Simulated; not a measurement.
# The cost of calculations on C3HFSe

C3HFSe (SMILES C#CC(F)=[Se]) has 6 atoms, and is taken here as neutral and with spin multiplicity 1. A run at the CCSD(T)/def2-SVP level (93 basis functions) needed 15 s, on 1 thread of an Arm Neoverse V1. Every run below took under a minute.

Neighbour distances: C–Se 1.77 Å, C–F 1.34 Å, C–C 1.21 to 1.41 Å, C–H 1.07 Å. Single points, computed with an electronic-structure code. Each one ran with 1 thread of an Arm Neoverse V1.
- PBE0 (def2-TZVPD, 217 functions; also forces): 16 s; energy −2615.77848 hartree, HOMO–LUMO gap 3.69 eV, dipole 2.37 D
- MP2 (def2-TZVPP, 186 functions; 13 frozen orbitals): 9.9 s; energy −2614.41115 hartree, correlation energy −0.97026 hartree
- CCSD(T) (def2-SVP, 93 functions; 13 frozen orbitals): 15 s; energy −2613.72553 hartree, correlation energy −0.83922 hartree

No ratio to PBE0/def2-TZVPD is drawn for MP2/def2-TZVPP or CCSD(T)/def2-SVP, since the runs differ in settings.

Another geometry was used too. Neighbour distances: C–Se 1.76 Å, C–F 1.34 Å, C–C 1.21 to 1.40 Å, C–H 1.05 Å. Single point, computed with an electronic-structure code. Settings: def2-SVP (93 functions); no search from other starts. r²SCAN-D4 took 2.8 s on 1 thread of an Arm Neoverse V1. Result: energy −2615.63923 hartree.

The CCSD(T)/def2-SVP run was launched with `dft run input.yaml --threads 1 --pin off --max-ram 2610MiB --events-out events.jsonl --progress --plain --runs-dir runs`.

Each time is the wall time of a single run on a host shared with other jobs, which makes it rough. The times of the program are those of a development build of December 2026. Unless noted, its times include a search for a lower state from other starts. Results belong to these settings; their convergence is not shown here.
